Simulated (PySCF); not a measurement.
# How long does PBE0 take for C5H9BO2?

C5H9BO2 (SMILES OB(O)C1=CCCC1) has 17 atoms, and is taken here as neutral and with spin multiplicity 1. An NMR calculation at the PBE0/pcSseg-1 level (181 basis functions) finished in 24 s in PySCF, on 1 thread of an Arm Neoverse V2. Every run below took under a minute.

Neighbour distances include: B–O 1.36 Å, C–C 1.33 to 1.54 Å, B–C 1.56 Å, O–H 0.96 Å. NMR calculations with field gradients, run with PySCF 2.14.0 (with in-house routines). Settings: density fitting. Each run used 1 thread of an Arm Neoverse V2.

| Method | Basis | Mean C shielding (ppm) | Mean H shielding (ppm) | HOMO–LUMO gap (eV) | Wall time | Notes |
| --- | --- | --- | --- | --- | --- | --- |
| PW91 | pcSseg-0 (90 functions) | 108.1 | 30.14 | 4.68 | 23 s | also a triplet excitation |
| PBE0 | pcSseg-1 (181 functions) | 106.6 | 28.63 | 6.63 | 24 s |  |

No ratio is drawn from the two times, since the runs differ in settings.

Times are wall-clock times, each measured once on a host shared with other jobs, which makes it rough. Results belong to these settings; their convergence is not shown here.
